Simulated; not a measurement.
# C2H5BrSeSi at 3 levels of theory: results, times and hardware

C2H5BrSeSi (SMILES Br[SiH]1CC[Se]1) has 10 atoms, and is taken here as neutral and with spin multiplicity 1. A run at the CCSD(T)/def2-SVP level (135 basis functions) took 24 s, on 4 threads of an Arm Neoverse V1. Every run below took under a minute.

Neighbour distances include: Si–Br 2.25 Å, Si–Se 2.29 Å, C–Se 2.03 Å, Si–C 1.90 Å. Single points, run with an electronic-structure code. Each one ran with 4 threads of an Arm Neoverse V1.
- MP2 (def2-TZVPP, 270 functions; 25 frozen orbitals): 8.1 s; energy −5340.94935 hartree, correlation energy −1.00357 hartree
- CCSD(T) (def2-SVP, 135 functions; 25 frozen orbitals): 24 s; energy −5340.03775 hartree, correlation energy −0.89762 hartree

No ratio is drawn from the two times, since the runs differ in settings.

Another geometry was used too. Neighbour distances include: Si–Br 2.22 Å, Si–Se 2.29 Å, C–Se 2.00 Å, Si–C 1.90 Å. Single point, run with an electronic-structure code. Settings: def2-SVP (135 functions); no search from other starts. r²SCAN-D4 took 1.9 s on 4 threads of an Arm Neoverse V1. Result: energy −5343.64974 hartree.

The CCSD(T)/def2-SVP run was launched with `dft run input.yaml --threads 4 --pin off --max-ram 7830MiB --events-out events.jsonl --progress --plain --runs-dir runs`.

Times are wall-clock times, each measured once on a host shared with other jobs, which makes it rough. The program was a development build of December 2026, and later builds may differ in speed. Unless noted, its times include a search for a lower state from other starts. Results belong to these settings; their convergence is not shown here.
